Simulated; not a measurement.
How long does r²SCAN take for C3H7KO?

C3H7KO (SMILES CC=C[OH+][KH-]) has 12 atoms, and is taken here as neutral and with spin multiplicity 1. A run at the r²SCAN-D4/def2-SVP level (115 basis functions) finished in 2.7 s, on 2 threads of an Arm Neoverse V2. Every run below took under ten seconds.

Neighbour distances include: K–O 2.91 Å, C–O 1.37 Å, C–C 1.32 to 1.50 Å, K–H 1.80 Å. Single points, computed with an electronic-structure code. Hardware for each run: 2 threads of an Arm Neoverse V2.

Method     Basis                     Energy (hartree)  Wall time  Notes
r²SCAN-D4  def2-SVP (115 functions)  −793.21177        2.7 s      no search from other starts
HF         STO-3G (40 functions)     −783.07343        0.16 s

No cost ratio is given, since the runs differ in settings.

The r²SCAN-D4/def2-SVP run was launched with:
    dft run input.yaml --threads 2 --pin off --max-ram 4350MiB --events-out events.jsonl --progress --plain --runs-dir runs

Each time is the wall time of a single run on a shared host, where other jobs can slow it. The times of the program are those of a development build of December 2026. Unless noted, its times include a search for a lower state from other starts. The results hold for the settings shown, and need not be converged.
